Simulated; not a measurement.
# Timings for MgSi63C63: PBE, HSE06 and more

The system is a supercell of composition MgSi63C63 with a charge of +1 per cell. A run at the HSE06 level (127 atoms, 1×1×1 shifted k mesh) took 2.0 min, on one NVIDIA H100 GPU and 4 threads of an AMD EPYC 7R13 (Zen 3), building on an earlier run. Every run below took under five minutes.

Cell: 127 atoms, edges of 12.388 Å, angles of 60°, 10.58 Å³ per atom. Single points with forces, computed with an electronic-structure code. Settings: spin-polarised; total moment held. Each one ran with one NVIDIA H100 GPU and 4 threads of an AMD EPYC 7R13 (Zen 3).

| Method | Basis | k mesh | Gap (eV) | Largest force (eV/Å) | Net moment (μB) | Wall time | Notes |
| --- | --- | --- | --- | --- | --- | --- | --- |
| PBE | PAW (an earlier set), 420 eV | 2×2×2 shifted | 0.10 | 0.312 | 1.00 | 57 s | started from an earlier run; also populations, field gradients and analysis of states |
| r²SCAN | PAW (an earlier set), 500 eV | 2×2×2 shifted | 0.14 | 0.277 | 1.00 | 18 s |  |
| HSE06 | PAW (an earlier set), 420 eV | 1×1×1 shifted | – | 0.254 | – | 2.0 min | started from an earlier run; also populations, field gradients and analysis of states |

No ratio to PBE is drawn for r²SCAN or HSE06, since the runs differ in settings. At one k point in this cell, the results of HSE06 may be off.

Each time is the wall time of a single run on a host shared with other jobs, which makes it rough. Other jobs may have used the GPU too. The times of the program are those of a development build of December 2026. With spin, its times can include a search for a lower state. Gaps lie between the cell's highest filled and lowest empty level on the k mesh. Results belong to these settings; their convergence is not shown here.
